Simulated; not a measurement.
# C2H6Te: results and run times by method

C2H6Te has 9 atoms, and is taken here as neutral and with spin multiplicity 1. A run at the r²SCAN-D4/def2-SVP level (84 basis functions) took 1.6 s, on 2 threads of an Arm Neoverse V1. Every run below took under ten seconds.

Neighbour distances: C–Te 2.10 Å, C–C 1.32 Å, Te–H 1.64 Å, C–H 1.08 Å. No bond of normal length joins C2H4Te, H and H, which come within 0.79 Å. Single points, computed with an electronic-structure code. Each run used 2 threads of an Arm Neoverse V1.

| Method | Basis | Energy (hartree) | Wall time | Notes |
| --- | --- | --- | --- | --- |
| r²SCAN-D4 | def2-SVP (84 functions) | −347.74725 | 1.6 s | no search from other starts; core potential |
| HF | STO-3G (43 functions) | −6625.31848 | 0.29 s |  |

No ratio is drawn from the two times, since the runs differ in settings.

The r²SCAN-D4/def2-SVP run was launched with `dft run input.yaml --threads 2 --pin off --max-ram 4350MiB --events-out events.jsonl --progress --plain --runs-dir runs`.

Times are wall-clock times, each measured once on a host shared with other jobs, which makes it rough. The program was a development build of December 2026, and later builds may differ in speed. Unless noted, its times include a search for a lower state from other starts. The results hold for the settings shown, and need not be converged.
